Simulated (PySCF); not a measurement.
# How long does PBE0 take for C4H6Br?

C4H6Br (SMILES C[CH+]C=CBr) has 11 atoms, and is taken here with a charge of +1 and with spin multiplicity 1. An NMR calculation at the PBE0/pcSseg-1 level (139 basis functions) needed 11 s in PySCF, on 1 thread of an Arm Neoverse V1. Every run below took under a minute.

Neighbour distances: C–Br 1.83 Å, C–C 1.38 to 1.44 Å, C–H 1.08 to 1.10 Å. NMR calculations, computed with PySCF 2.14.0 (with in-house routines). Settings: density fitting. Each run used 1 thread of an Arm Neoverse V1.

| Method | Basis | Mean C shielding (ppm) | Mean H shielding (ppm) | HOMO–LUMO gap (eV) | Wall time | Notes |
| --- | --- | --- | --- | --- | --- | --- |
| PBE0 | pcSseg-1 (139 functions) | 18.9 | 24.98 | 4.62 | 11 s | continuum solvent, chloroform |
| mPW1PW91 | def2-TZVPP (256 functions) | 22.3 | 25.07 | 4.56 | 36 s | also field gradients and a triplet excitation |

No cost ratio is given, since the runs differ in settings.

Times are wall-clock times, each measured once on a host shared with other jobs, which makes it rough. Results belong to these settings; their convergence is not shown here.
